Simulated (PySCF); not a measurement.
# C5H7O2: results and run times by method

C5H7O2 (SMILES O=C[C]1CCCO1) has 14 atoms, and is taken here as neutral and with spin multiplicity 2. A run at the M06-2X/def2-TZVP level (259 basis functions) needed 88 s in PySCF, on 1 thread of an Arm Neoverse V1. Every run below took under five minutes.

Neighbour distances: C–O 1.23 to 1.43 Å, C–C 1.42 to 1.53 Å, C–H 1.10 to 1.12 Å. Single points, computed with PySCF 2.14.0 (with in-house routines). Settings: unrestricted; density fitting. Hardware for each run: 1 thread of an Arm Neoverse V1.
- LDA (aug-cc-pVDZ, 224 functions): 29 s; energy −342.31758 hartree, dipole 5.21 D
- M06-2X (def2-TZVP, 259 functions): 88 s; energy −345.12735 hartree, dipole 5.01 D

No cost ratio is given, since the runs differ in settings.

Times are wall-clock times, each measured once on a shared host, where other jobs can slow it. Results belong to these settings; their convergence is not shown here.
